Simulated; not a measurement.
How long does CCSD(T) take for CH6AlB?

CH6AlB (SMILES B[CH2][AlH2]) has 9 atoms, and is taken here as neutral and with spin multiplicity 1. A run at the CCSD(T)/def2-TZVPP level (188 basis functions) needed 22 s, on 2 threads of an Arm Neoverse V2. Every run below took under a minute.

Neighbour distances include: Al–C 1.98 Å, B–C 1.51 Å, Al–H 1.58 Å, C–H 1.09 Å. Single points, computed with an electronic-structure code. Each run used 2 threads of an Arm Neoverse V2.

Method     Basis                       Energy (hartree)  Correlation energy (hartree)  HOMO–LUMO gap (eV)  Dipole (D)  Wall time  Notes
BLYP-D4    def2-TZVPP (188 functions)  −308.96283        –                             4.26                –           1.5 s
revPBE-D4  def2-TZVPP (188 functions)  −308.93400        –                             4.35                –           1.5 s
B97M-V     def2-TZVPP (188 functions)  −308.95470        –                             4.77                –           7.0 s
r²SCAN-D4  def2-TZVPP (188 functions)  −308.91930        –                             4.83                1.29        3.6 s      also forces
HSE06-D4   def2-TZVPP (188 functions)  −308.77782        –                             5.50                –           2.3 s
PBE0-D4    def2-TZVPP (188 functions)  −308.78932        –                             6.27                –           1.9 s
ωB97X-V    def2-TZVPP (188 functions)  −308.93739        –                             10.57               –           6.5 s
PBE-QIDH   def2-TZVPP (188 functions)  −308.68800        –                             –                   –           3.2 s      7 frozen orbitals
MP2        def2-QZVPP (364 functions)  −308.36987        −0.38924                      –                   –           12 s       7 frozen orbitals
RPA@PBE    def2-TZVPP (188 functions)  −308.62991        −0.69214                      –                   –           3.1 s      7 frozen orbitals
CCSD(T)    def2-TZVPP (188 functions)  −308.39298        −0.42292                      –                   –           22 s       7 frozen orbitals

With matching settings and hardware, PBE-QIDH/def2-TZVPP took about 2.1 times as long as BLYP-D4/def2-TZVPP, RPA@PBE/def2-TZVPP about 2.1 times and CCSD(T)/def2-TZVPP about 15 times. No ratio to BLYP-D4/def2-TZVPP is drawn for r²SCAN-D4/def2-TZVPP or MP2/def2-QZVPP, since the runs differ in settings.

The CCSD(T)/def2-TZVPP run was launched with:
    dft run in.yaml --threads 2 --pin off --events-out ev --progress --plain --max-ram 4352MiB

Each time is the wall time of a single run on a shared host, where other jobs can slow it. The times of the program are those of a development build of December 2026. Unless noted, its times include a search for a lower state from other starts. The results hold for the settings shown, and need not be converged.
